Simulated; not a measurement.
# LiMg32O32 at 5 levels of theory: results, times and hardware

The system is a supercell of composition LiMg32O32 with a charge of +1 per cell. A run at the HSE06 level (65 atoms, 1×1×1 shifted k mesh) took 9.2 s, on one NVIDIA GB200 GPU and 8 threads of an Arm Neoverse V2.

Cell: 65 atoms, edges of 8.429 Å, angles of 90°, 9.21 Å³ per atom. Single points with forces, populations and analysis of states, computed with an electronic-structure code. Settings: a 1×1×1 shifted k mesh; no spin polarisation; symmetry off.

| Method | Basis | Gap (eV) | Largest force (eV/Å) | Wall time | Hardware |
| --- | --- | --- | --- | --- | --- |
| LDA | PAW, 420 eV | 5.67 | 0.052 | 3.5 s | 1 × NVIDIA H100 + 2 threads, AMD EPYC 7R13 (Zen 3) |
| PBE | PAW, 420 eV | 5.76 | 0.036 | 3.7 s | 1 × NVIDIA H100 + 2 threads, AMD EPYC 7R13 (Zen 3) |
| r²SCAN | PAW, 500 eV | 6.63 | 0.050 | 5.7 s | 1 × NVIDIA H100 + 2 threads, AMD EPYC 7R13 (Zen 3) |
| HSE06 | PAW, 420 eV | 7.54 | 0.040 | 9.2 s | 1 × NVIDIA GB200 + 8 threads, Arm Neoverse V2 |
| PBE0 | PAW, 420 eV | 8.30 | 0.041 | 20 s | 1 × NVIDIA H100 + 2 threads, AMD EPYC 7R13 (Zen 3) |

No ratio to PBE is drawn for r²SCAN, HSE06 or PBE0, because of different hardware or settings or a GPU on a shared host. The gap is 1.78 eV wider with HSE06 than with PBE.

The HSE06 run was launched with `dft run in.yaml --threads 8 --pin off --max-ram 118750MiB --runs-dir r --events-out ev --progress --plain --backend cuda --devices 0, --max-vram 170GiB`.

Times are wall-clock times, each measured once on a shared host, where other jobs can slow it. Other jobs may have used the GPU too. The times of the program are those of a development build of December 2026. Gaps lie between the cell's highest filled and lowest empty level on the k mesh. The 1×1×1 mesh is coarse, and a denser one would cost more. Results belong to these settings; their convergence is not shown here.
